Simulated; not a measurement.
# BSiH3O: results and run times by method

BSiH3O has 6 atoms, and is taken here as neutral and with spin multiplicity 1. A run at the CCSD(T)/def2-TZVPP level (146 basis functions) needed 7.5 s, on 2 threads of an Arm Neoverse V2. Every run below took under ten seconds.

Neighbour distances: B–Si 1.99 Å, B–O 1.20 Å, Si–H 1.48 Å. Single points, computed with an electronic-structure code. Settings: def2-TZVPP (146 functions). Each run used 2 threads of an Arm Neoverse V2.

| Method | Energy (hartree) | Correlation energy (hartree) | HOMO–LUMO gap (eV) | Wall time | Notes |
| --- | --- | --- | --- | --- | --- |
| PBE-D4 | −391.18510 | – | – | 0.80 s |  |
| r²SCAN-D4 | −391.37367 | – | – | 1.9 s |  |
| B3LYP-D4 | −391.49355 | – | – | 1.1 s |  |
| PBE0-D4 | −391.21535 | – | 9.17 | 1.1 s |  |
| ωB97M-V | −391.39776 | – | – | 4.0 s |  |
| CCSD(T) | −390.81372 | −0.49347 | – | 7.5 s | 7 frozen orbitals |

On like hardware and at like settings, ωB97M-V took about 2.1 times as long as r²SCAN-D4, and CCSD(T) about 3.9 times.

The CCSD(T) run was launched with `dft run in.yaml --threads 2 --pin off --events-out ev --progress --plain --max-ram 4352MiB`.

Each time is the wall time of a single run on a shared host, where other jobs can slow it. The program was a development build of December 2026, and later builds may differ in speed. Unless noted, its times include a search for a lower state from other starts. The results hold for the settings shown, and need not be converged.
